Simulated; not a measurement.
# Timings for Si8H15: PBE, B3LYP and more

Si8H15 has 23 atoms, and is taken here with a charge of −1 and with spin multiplicity 1. A run at the B3LYP-D4/def2-TZVP level (386 basis functions) needed 22 s, on 4 threads of an Arm Neoverse V2, building on an earlier run.

Neighbour distances: Si–Si 2.34 to 2.36 Å, Si–H 1.51 Å. Single points, run with an electronic-structure code. Settings: def2-TZVP (386 functions); no search from other starts. Hardware for each run: 4 threads of an Arm Neoverse V2.

| Method | Energy (hartree) | HOMO–LUMO gap (eV) | Wall time | Notes |
| --- | --- | --- | --- | --- |
| PBE-D4 | −2323.89211 | 1.34 | 10 s | started from an earlier run |
| B3LYP-D4 | −2325.29583 | 2.48 | 22 s | started from an earlier run |
| PBE0-D4 | −2324.12634 | 2.78 | 22 s |  |

No ratio to PBE-D4 is drawn for B3LYP-D4 or PBE0-D4, because of different settings or a start from an earlier run. The highest filled level lies above zero in at least one run, where the extra charge is then held only by the finite basis.

The B3LYP-D4 run was launched with `dft run in.yaml --threads 4 --pin off --events-out ev --progress --plain --max-ram 6963MiB`.

Times are wall-clock times, each measured once on a shared host, where other jobs can slow it. The times of the program are those of a development build of December 2026. Results belong to these settings; their convergence is not shown here.
